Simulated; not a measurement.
# C3H5In at 2 levels of theory: results, times and hardware

C3H5In has 9 atoms, and is taken here as neutral and with spin multiplicity 1. A run at the r²SCAN-D4/def2-SVP level (93 basis functions) needed 2.5 s, on 2 threads of an Intel Xeon at 2.5 GHz (Skylake/Cascade Lake). Every run below took under ten seconds.

Neighbour distances: C–C 1.20 to 1.44 Å, C–H 1.05 to 1.09 Å. No bond of normal length joins C3H4, In and H, which come within 2.17 Å. Single points, computed with an electronic-structure code. Hardware for each run: 2 threads of an Intel Xeon at 2.5 GHz (Skylake/Cascade Lake).
- r²SCAN-D4 (def2-SVP, 93 functions; no search from other starts; core potential): 2.5 s; energy −307.25881 hartree, HOMO–LUMO gap 2.57 eV
- HF (STO-3G, 47 functions): 0.98 s; energy −5797.77876 hartree

No ratio is drawn from the two times, since the runs differ in settings.

The r²SCAN-D4/def2-SVP run was launched with `dft run input.yaml --threads 2 --pin off --max-ram 4350MiB --events-out events.jsonl --progress --plain --runs-dir runs`.

Times are wall-clock times, each measured once on a shared host, where other jobs can slow it. The times of the program are those of a development build of December 2026. Unless noted, its times include a search for a lower state from other starts. The results hold for the settings shown, and need not be converged.
